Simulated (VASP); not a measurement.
Zr2GeCl4: results and run times by method

The system is a crystal of composition Zr2GeCl4. A run at the r²SCAN level (7 atoms, 12×12×2 k mesh) finished in 17 min in VASP, with 1 MPI rank on an Intel Xeon (Emerald Rapids).

Cell: 7 atoms, space group P-3m1, edges of 3.347, 3.347 and 17.353 Å, angles of 90°, 90° and 120°, 24.05 Å³ per atom. Single points with forces, stress and fields on a grid, run with VASP 6.6.1. Settings: a 12×12×2 k mesh; no spin polarisation. Hardware for each run: 1 MPI rank on an Intel Xeon (Emerald Rapids).

Method  Basis                          Gap (eV)  Pressure (GPa)  Largest force (eV/Å)  Wall time
PBE     PAW (Cl, Ge_d, Zr_sv), 500 eV  none      0.0             0.013                 2.4 min
r²SCAN  PAW (Cl, Ge_d, Zr_sv), 550 eV  none      −0.4            0.127                 17 min

No cost ratio is given, since the runs differ in settings. The time of r²SCAN includes a first step with PBE, which took 4.3 min.

Each step of the r²SCAN run was launched with:
    mpirun -np 1 vasp_std > vasp.out

Times are wall-clock times, each measured once on a host shared with other jobs, which makes it rough. The results hold for the settings shown, and need not be converged.
